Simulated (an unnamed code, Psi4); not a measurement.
# Timings for CdH2O2: PBE, CCSD(T) and more

CdH2O2 has 5 atoms, and is taken here with a charge of +1 and with spin multiplicity 2. A run at the CCSD(T)/def2-TZVPP level (146 basis functions) needed 59 s in the unnamed code, on 4 threads of an AMD EPYC 9R45 (Zen 5).

Neighbour distances: Cd–O 1.96 Å, O–H 0.96 Å. Single points, computed with the unnamed code. Settings: unrestricted; core potential. Each one ran with 4 threads of an AMD EPYC 9R45 (Zen 5).

| Method | Basis | Energy (hartree) | Correlation energy (hartree) | Wall time | Notes |
| --- | --- | --- | --- | --- | --- |
| PBE-D4 | def2-TZVPP (146 functions) | −318.98039 | – | 1.7 s |  |
| r²SCAN-D4 | def2-TZVPP (146 functions) | −319.11091 | – | 4.6 s |  |
| B3LYP-D4 | def2-TZVPP (146 functions) | −319.17455 | – | 1.7 s |  |
| PBE0-D4 | def2-TZVPP (146 functions) | −318.94529 | – | 2.7 s |  |
| ωB97M-V | def2-TZVPP (146 functions) | −318.99023 | – | 8.5 s |  |
| B2PLYP | def2-TZVPP (146 functions) | −318.92424 | – | 7.0 s | 2 frozen orbitals |
| MP2 | def2-QZVPP (262 functions) | −318.76147 | −1.25633 | 17 s | 2 frozen orbitals |
| CCSD(T) | def2-TZVPP (146 functions) | −318.64787 | −1.15494 | 59 s | 2 frozen orbitals |

No ratio to PBE-D4/def2-TZVPP is drawn for the higher levels, because of different settings or searches for a lower state.

Another geometry was used too. Neighbour distances: Cd–O 1.91 Å, O–H 0.96 Å. Single points, computed with Psi4 1.11. Settings: def2-SVP (69 functions); unrestricted; core potential. Hardware for each run: 1 thread of an Intel Xeon Platinum 8259CL (Cascade Lake).

| Method | Energy (hartree) | Notes |
| --- | --- | --- |
| PBE | −318.74767 | also forces |
| r²SCAN | −318.87935 |  |

The CCSD(T)/def2-TZVPP run was launched with `dft run in.yaml --threads 4 --pin off --events-out ev --progress --plain --max-ram 10444MiB`.

Each time is the wall time of a single run on a host shared with other jobs, which makes it rough. The unnamed code was a development build of December 2026, and later builds may differ in speed. Unless noted, its times include a search for a lower state from other starts. Results belong to these settings; their convergence is not shown here.
